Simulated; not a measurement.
# AlSnNH4 at 3 levels of theory: results, times and hardware

AlSnNH4 (SMILES [AlH2][NH][SnH]) has 7 atoms, and is taken here as neutral and with spin multiplicity 1. A run at the CCSD(T)/def2-TZVP level (142 basis functions) took 81 s, on 1 thread of an Intel Xeon at 2.5 GHz (Skylake/Cascade Lake).

Neighbour distances include: Sn–N 2.11 Å, Al–N 1.81 Å, Sn–H 1.82 Å, Al–H 1.59 Å. Single points, computed with an electronic-structure code. Settings: core potential. Hardware for each run: 1 thread of an Intel Xeon at 2.5 GHz (Skylake/Cascade Lake).

| Method | Basis | Energy (hartree) | Correlation energy (hartree) | HOMO–LUMO gap (eV) | Dipole (D) | Wall time | Notes |
| --- | --- | --- | --- | --- | --- | --- | --- |
| PBE0 | def2-TZVPD (172 functions) | −513.75372 | – | 4.30 | 0.50 | 19 s | also forces |
| CCSD(T) | def2-TZVP (142 functions) | −512.73263 | −0.63759 | – | – | 81 s | 10 frozen orbitals |

No ratio is drawn from the two times, since the runs differ in settings.

Another geometry was used too. Neighbour distances include: Sn–N 2.10 Å, Al–N 1.80 Å, Sn–H 1.86 Å, Al–H 1.54 Å. Single point, run with an electronic-structure code. Settings: def2-SVP (78 functions); no search from other starts; core potential. r²SCAN-D4 took 4.2 s on 1 thread of an Intel Xeon at 2.5 GHz (Skylake/Cascade Lake). Result: energy −513.77744 hartree.

The CCSD(T)/def2-TZVP run was launched with `dft run input.yaml --threads 1 --pin off --max-ram 2610MiB --events-out events.jsonl --progress --plain --runs-dir runs`.

Times are wall-clock times, each measured once on a host shared with other jobs, which makes it rough. The times of the program are those of a development build of December 2026. Unless noted, its times include a search for a lower state from other starts. Results belong to these settings; their convergence is not shown here.
